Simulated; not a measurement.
What LDA and CCSD(T) cost for C2H10SiSn

C2H10SiSn (SMILES [CH3][SnH]([CH3])[SiH3]) has 14 atoms, and is taken here as neutral and with spin multiplicity 1. A run at the CCSD(T)/def2-TZVPP level (294 basis functions) finished in 3.9 s, on one NVIDIA H100 GPU and 2 threads of an AMD EPYC 7R13 (Zen 3). Every run below took under ten seconds.

Neighbour distances include: Sn–Si 2.57 Å, Sn–C 2.15 Å, Sn–H 1.72 Å, Si–H 1.49 Å. Single points, computed with an electronic-structure code. Settings: core potential. Each run used one NVIDIA H100 GPU and 2 threads of an AMD EPYC 7R13 (Zen 3).

Method      Basis                       Energy (hartree)  Correlation energy (hartree)  HOMO–LUMO gap (eV)  Dipole (D)  Wall time  Notes
LDA         def2-TZVPP (294 functions)  −583.73472        –                             5.78                –           1.8 s
BLYP-D4     def2-TZVPP (294 functions)  −585.95164        –                             5.80                –           1.9 s
B97M-V      def2-TZVPP (294 functions)  −585.98354        –                             6.21                –           2.7 s
r²SCAN-D4   def2-TZVPP (294 functions)  −586.05491        –                             6.38                0.90        2.2 s      also forces
HSE06-D4    def2-TZVPP (294 functions)  −585.82539        –                             6.87                –           2.4 s
PBE0-D4     def2-TZVPP (294 functions)  −585.84032        –                             7.62                –           1.8 s
r²SCAN0-D4  def2-TZVPP (294 functions)  −586.01952        –                             7.97                –           3.0 s
B2PLYP      def2-TZVPP (294 functions)  −585.63566        –                             –                   –           2.2 s      11 frozen orbitals
MP2         def2-QZVPP (566 functions)  −584.96313        −1.07623                      –                   –           3.5 s      11 frozen orbitals
RPA@PBE     def2-TZVPP (294 functions)  −585.20373        −1.38707                      –                   –           4.8 s      11 frozen orbitals
CCSD(T)     def2-TZVPP (294 functions)  −584.78517        −0.91294                      –                   –           3.9 s      11 frozen orbitals

No ratio to LDA/def2-TZVPP is drawn for the higher levels, because of different settings or a GPU on a shared host.

The CCSD(T)/def2-TZVPP run was launched with:
    dft run in.yaml --threads 2 --pin off --events-out ev --progress --plain --max-ram 22528MiB --backend cuda --devices 0, --max-vram 18GiB

Times are wall-clock times, each measured once on a host shared with other jobs, which makes it rough. Other jobs may have used the GPU too. The times of the program are those of a development build of December 2026. Unless noted, its times include a search for a lower state from other starts. The results hold for the settings shown, and need not be converged.
